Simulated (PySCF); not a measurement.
What ωB97X and PBE0 cost for C7H4FO2

C7H4FO2 (SMILES O=C([O-])c1cccc(F)c1) has 14 atoms, and is taken here with a charge of −1 and with spin multiplicity 1. An NMR calculation at the PBE0/pcSseg-1 level (190 basis functions) finished in 23 s in PySCF, on 1 thread of an Intel Xeon 6975P-C (Granite Rapids).

Neighbour distances: C–F 1.37 Å, C–O 1.24 Å, C–C 1.38 to 1.57 Å, C–H 1.08 Å. NMR calculations, computed with PySCF 2.14.0 (with in-house routines). Settings: density fitting. Hardware for each run: 1 thread of an Intel Xeon 6975P-C (Granite Rapids).

Method  Basis                     Mean C shielding (ppm)  Mean H shielding (ppm)  HOMO–LUMO gap (eV)  Wall time  Notes
PBE0    pcSseg-1 (190 functions)  45.3                    24.21                   4.90                23 s       also field gradients and a triplet excitation
ωB97X   pcseg-1 (160 functions)   56.1                    24.44                   9.36                14 s

No cost ratio is given, since the runs differ in settings.

Each time is the wall time of a single run on a host shared with other jobs, which makes it rough. The results hold for the settings shown, and need not be converged.
